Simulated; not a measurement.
# C4H4ClFO: results and run times by method

C4H4ClFO (SMILES FC1C=C(Cl)CO1) has 11 atoms, and is taken here as neutral and with spin multiplicity 1. A run at the CCSD(T)/def2-SVP level (122 basis functions) finished in 22 s, on 2 threads of an Intel Xeon at 2.7 GHz. Every run below took under a minute.

Neighbour distances include: C–Cl 1.71 Å, C–F 1.38 Å, C–O 1.38 to 1.41 Å, C–C 1.33 to 1.50 Å. Single points, run with an electronic-structure code. Hardware for each run: 2 threads of an Intel Xeon at 2.7 GHz.

| Method | Basis | Energy (hartree) | Correlation energy (hartree) | Wall time | Notes |
| --- | --- | --- | --- | --- | --- |
| MP2 | def2-TZVPP (284 functions) | −789.02013 | −1.30371 | 11 s | 11 frozen orbitals |
| CCSD(T) | def2-SVP (122 functions) | −788.26647 | −1.09886 | 22 s | 11 frozen orbitals |

No ratio is drawn from the two times, since the runs differ in settings.

Another geometry was used too. Neighbour distances include: C–Cl 1.70 Å, C–F 1.40 Å, C–O 1.38 to 1.42 Å, C–C 1.33 to 1.50 Å. Single point, run with an electronic-structure code. Settings: def2-SVP (122 functions); no search from other starts. r²SCAN-D4 took 2.2 s on 2 threads of an Intel Xeon at 2.7 GHz. Result: energy −789.47539 hartree.

The CCSD(T)/def2-SVP run was launched with `dft run input.yaml --threads 2 --pin off --max-ram 4350MiB --events-out events.jsonl --progress --plain --runs-dir runs`.

Each time is the wall time of a single run on a shared host, where other jobs can slow it. The program was a development build of December 2026, and later builds may differ in speed. Unless noted, its times include a search for a lower state from other starts. The results hold for the settings shown, and need not be converged.
